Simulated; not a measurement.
How long does CCSD(T) take for CH4InNO2?

CH4InNO2 has 9 atoms, and is taken here with a charge of +1 and with spin multiplicity 2. A run at the CCSD(T)/def2-TZVPP level (230 basis functions) finished in 30 s, on one NVIDIA H100 GPU and 2 threads of an AMD EPYC 7R13 (Zen 3). Every run below took under a minute.

Neighbour distances include: In–O 2.02 Å, C–O 1.32 to 1.34 Å, C–N 1.27 Å, In–H 1.70 Å. Single points, computed with an electronic-structure code. Settings: unrestricted; core potential.

Method     Basis                       Energy (hartree)  Correlation energy (hartree)  Wall time  Hardware                                            Notes
PBE-D4     def2-TZVPP (230 functions)  −435.35331        –                             23 s       2 threads, AMD EPYC 7R13 (Zen 3)
r²SCAN-D4  def2-TZVPP (230 functions)  −435.56434        –                             28 s       2 threads, AMD EPYC 7R13 (Zen 3)
B3LYP-D4   def2-TZVPP (230 functions)  −435.68699        –                             22 s       2 threads, AMD EPYC 7R13 (Zen 3)
PBE0-D4    def2-TZVPP (230 functions)  −435.34650        –                             19 s       2 threads, AMD EPYC 7R13 (Zen 3)
ωB97M-V    def2-TZVPP (230 functions)  −435.47896        –                             52 s       2 threads, AMD EPYC 7R13 (Zen 3)
B2PLYP     def2-TZVPP (230 functions)  −435.22138        –                             24 s       2 threads, AMD EPYC 7R13 (Zen 3)                    8 frozen orbitals
MP2        def2-QZVPP (430 functions)  −434.71199        −1.31296                      22 s       1 × NVIDIA H100 + 2 threads, AMD EPYC 7R13 (Zen 3)  8 frozen orbitals
CCSD(T)    def2-TZVPP (230 functions)  −434.51327        −1.12700                      30 s       1 × NVIDIA H100 + 2 threads, AMD EPYC 7R13 (Zen 3)  8 frozen orbitals

No ratio to PBE-D4/def2-TZVPP is drawn for the higher levels, because of different hardware or settings or searches for a lower state.

The CCSD(T)/def2-TZVPP run was launched with:
    dft run in.yaml --threads 2 --pin off --events-out ev --progress --plain --max-ram 22528MiB --backend cuda --devices 0, --max-vram 18GiB

Each time is the wall time of a single run on a host shared with other jobs, which makes it rough. Other jobs may have used the GPU too. The times of the program are those of a development build of December 2026. Unless noted, its times include a search for a lower state from other starts. Results belong to these settings; their convergence is not shown here.
